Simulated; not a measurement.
# The cost of calculations on C2H10OSi

C2H10OSi has 14 atoms, and is taken here as neutral and with spin multiplicity 1. A run at the CCSD(T)/def2-TZVPP level (275 basis functions) finished in 32 s, on 8 threads of an AMD EPYC 9R45 (Zen 5).

Neighbour distances include: Si–O 1.65 Å, Si–C 1.85 Å, C–O 1.41 Å, Si–H 1.49 Å. No bond of normal length joins C2H8OSi and H2, which come within 2.51 Å. The geometry need not be a minimum. Single points, computed with an electronic-structure code. Hardware for each run: 8 threads of an AMD EPYC 9R45 (Zen 5).

| Method | Basis | Energy (hartree) | Correlation energy (hartree) | HOMO–LUMO gap (eV) | Wall time | Notes |
| --- | --- | --- | --- | --- | --- | --- |
| BLYP-D4 | def2-TZVPP (275 functions) | −446.97116 | – | – | 0.65 s |  |
| PBE-D4 | def2-TZVPP (275 functions) | −446.67400 | – | – | 0.65 s |  |
| B97M-V | def2-TZVPP (275 functions) | −446.93302 | – | – | 1.9 s |  |
| r²SCAN-D4 | def2-TZVPP (275 functions) | −446.91158 | – | – | 0.95 s |  |
| HF | STO-3G (34 functions) | −440.06033 | – | – | 0.10 s |  |
| B3LYP-D4 | def2-TZVPP (275 functions) | −447.07994 | – | – | 0.80 s |  |
| PBE0-D4 | def2-TZVPP (275 functions) | −446.72356 | – | 8.74 | 0.85 s |  |
| ωB97M-V | def2-TZVPP (275 functions) | −446.91540 | – | – | 1.9 s |  |
| B2PLYP | def2-TZVPP (275 functions) | −446.77599 | – | – | 1.4 s | 8 frozen orbitals |
| MP2 | def2-QZVPP (541 functions) | −446.26411 | −0.80498 | – | 6.0 s | 8 frozen orbitals |
| RPA@PBE | def2-TZVPP (275 functions) | −446.69252 | −1.30063 | – | 1.5 s | 8 frozen orbitals |
| CCSD(T) | def2-TZVPP (275 functions) | −446.27520 | −0.83361 | – | 32 s | 8 frozen orbitals |

At the same numerical settings on the same kind of machine, B2PLYP/def2-TZVPP took about 0.74 times as long as B97M-V/def2-TZVPP, RPA@PBE/def2-TZVPP about 0.79 times and CCSD(T)/def2-TZVPP about 17 times. A ratio under one can come from fewer iterations or a quieter host. No ratio to B97M-V/def2-TZVPP is drawn for B3LYP-D4/def2-TZVPP, PBE0-D4/def2-TZVPP or MP2/def2-QZVPP, because of different settings or a very short run.

The CCSD(T)/def2-TZVPP run was launched with `dft run in.yaml --threads 8 --pin off --events-out ev --progress --plain --max-ram 19148MiB`.

Each time is the wall time of a single run on a shared host, where other jobs can slow it. The times of the program are those of a development build of December 2026. Unless noted, its times include a search for a lower state from other starts. Results belong to these settings; their convergence is not shown here.
